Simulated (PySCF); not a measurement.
# What OPBE and PBE0 cost for C5H7F3Si

C5H7F3Si (SMILES C=C(C[SiH3])C(F)=C(F)F) has 16 atoms, and is taken here as neutral and with spin multiplicity 1. An NMR calculation at the PBE0/def2-SVP level (165 basis functions) took 21 s in PySCF, on 1 thread of an Arm Neoverse V2. Every run below took under a minute.

Neighbour distances include: Si–C 1.92 Å, C–F 1.33 to 1.35 Å, C–C 1.34 to 1.49 Å, Si–H 1.46 Å. NMR calculations, computed with PySCF 2.14.0 (with in-house routines). Settings: def2-SVP (165 functions); density fitting. Hardware for each run: 1 thread of an Arm Neoverse V2.

| Method | Mean C shielding (ppm) | Mean H shielding (ppm) | HOMO–LUMO gap (eV) | Wall time | Notes |
| --- | --- | --- | --- | --- | --- |
| OPBE | 87.9 | 27.95 | 3.89 | 21 s | continuum solvent, acetonitrile; also field gradients and a triplet excitation |
| PBE0 | 85.1 | 28.08 | 5.82 | 21 s |  |

No cost ratio is given, since the runs differ in settings.

Times are wall-clock times, each measured once on a shared host, where other jobs can slow it. Results belong to these settings; their convergence is not shown here.
